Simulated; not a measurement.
# What PBE and CCSD(T) cost for Al2SiH8O5

Al2SiH8O5 has 16 atoms, and is taken here as neutral and with spin multiplicity 1. A run at the CCSD(T)/def2-TZVPP level (393 basis functions) needed 12 s, on one NVIDIA H100 GPU and 4 threads of an AMD EPYC 7R13 (Zen 3). Every run below took under a minute.

Neighbour distances include: Al–Si 2.81 Å, Al–Al 2.70 Å, Si–O 1.87 to 1.88 Å, Al–O 1.68 to 1.93 Å. The geometry need not be a minimum. Single points, run with an electronic-structure code.

| Method | Basis | Energy (hartree) | Correlation energy (hartree) | HOMO–LUMO gap (eV) | Wall time | Hardware | Notes |
| --- | --- | --- | --- | --- | --- | --- | --- |
| LDA | def2-TZVPP (393 functions) | −1149.88693 | – | – | 1.5 s | 1 × NVIDIA H100 + 4 threads, AMD EPYC 7R13 (Zen 3) |  |
| PBE-D4 | def2-TZVPP (393 functions) | −1155.03619 | – | – | 1.4 s | 1 × NVIDIA H100 + 4 threads, AMD EPYC 7R13 (Zen 3) |  |
| B97M-V | def2-TZVPP (393 functions) | −1155.56169 | – | – | 2.1 s | 1 × NVIDIA H100 + 4 threads, AMD EPYC 7R13 (Zen 3) |  |
| r²SCAN-D4 | def2-TZVPP (393 functions) | −1155.61339 | – | – | 1.8 s | 1 × NVIDIA H100 + 4 threads, AMD EPYC 7R13 (Zen 3) |  |
| HF | STO-3G (60 functions) | −1137.80745 | – | – | 0.36 s | 4 threads, AMD EPYC 7R13 (Zen 3) |  |
| B3LYP-D4 | def2-TZVPP (393 functions) | −1155.95892 | – | – | 1.8 s | 1 × NVIDIA H100 + 4 threads, AMD EPYC 7R13 (Zen 3) |  |
| PBE0-D4 | def2-TZVPP (393 functions) | −1155.11605 | – | 6.96 | 1.5 s | 1 × NVIDIA H100 + 4 threads, AMD EPYC 7R13 (Zen 3) |  |
| ωB97M-V | def2-TZVPP (393 functions) | −1155.70512 | – | – | 3.6 s | 1 × NVIDIA H100 + 4 threads, AMD EPYC 7R13 (Zen 3) |  |
| PBE-QIDH | def2-TZVPP (393 functions) | −1154.81085 | – | – | 2.7 s | 1 × NVIDIA H100 + 4 threads, AMD EPYC 7R13 (Zen 3) | 20 frozen orbitals |
| MP2 | def2-QZVPP (735 functions) | −1153.99991 | −1.62612 | – | 4.5 s | 1 × NVIDIA H100 + 4 threads, AMD EPYC 7R13 (Zen 3) | 20 frozen orbitals |
| RPA@PBE | def2-TZVPP (393 functions) | −1154.58923 | −2.36550 | – | 6.5 s | 1 × NVIDIA H100 + 4 threads, AMD EPYC 7R13 (Zen 3) | 20 frozen orbitals |
| CCSD(T) | def2-TZVPP (393 functions) | −1153.92301 | −1.59285 | – | 12 s | 1 × NVIDIA H100 + 4 threads, AMD EPYC 7R13 (Zen 3) | 20 frozen orbitals |

No ratio to PBE-D4/def2-TZVPP is drawn for the higher levels, because of different settings or a GPU on a shared host.

The CCSD(T)/def2-TZVPP run was launched with `dft run in.yaml --threads 4 --pin off --events-out ev --progress --plain --max-ram 46080MiB --backend cuda --devices 0, --max-vram 37GiB`.

Times are wall-clock times, each measured once on a shared host, where other jobs can slow it. Other jobs may have used the GPU too. The times of the program are those of a development build of December 2026. Unless noted, its times include a search for a lower state from other starts. The results hold for the settings shown, and need not be converged.
